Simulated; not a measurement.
# How long does CCSD(T) take for GaH4O2?

GaH4O2 has 7 atoms, and is taken here with a charge of +1 and with spin multiplicity 1. A run at the CCSD(T)/def2-TZVPP level (166 basis functions) took 29 s, on 2 threads of an AMD EPYC 7R43 (Zen 3).

Neighbour distances: Ga–O 2.22 Å, O–H 0.96 to 0.97 Å. No bond of normal length joins GaH2O and H2O, which come within 2.36 Å. Single points, computed with an electronic-structure code. Settings: def2-TZVPP (166 functions). Hardware for each run: 2 threads of an AMD EPYC 7R43 (Zen 3).

| Method | Energy (hartree) | Correlation energy (hartree) | HOMO–LUMO gap (eV) | Wall time | Notes |
| --- | --- | --- | --- | --- | --- |
| PBE-D4 | −2077.13687 | – | – | 1.2 s |  |
| r²SCAN-D4 | −2077.49342 | – | – | 2.4 s |  |
| B3LYP-D4 | −2077.65072 | – | – | 1.8 s |  |
| PBE0-D4 | −2077.17193 | – | 6.79 | 1.8 s |  |
| ωB97M-V | −2077.43246 | – | – | 5.0 s |  |
| CCSD(T) | −2075.94120 | −0.73658 | – | 29 s | 11 frozen orbitals |

On like hardware and at like settings, r²SCAN-D4 took about 1.9 times as long as PBE-D4, ωB97M-V about 4.0 times and CCSD(T) about 23 times.

The CCSD(T) run was launched with `dft run in.yaml --threads 2 --pin off --events-out ev --progress --plain --max-ram 4352MiB`.

Each time is the wall time of a single run on a host shared with other jobs, which makes it rough. The times of the program are those of a development build of December 2026. Unless noted, its times include a search for a lower state from other starts. Results belong to these settings; their convergence is not shown here.
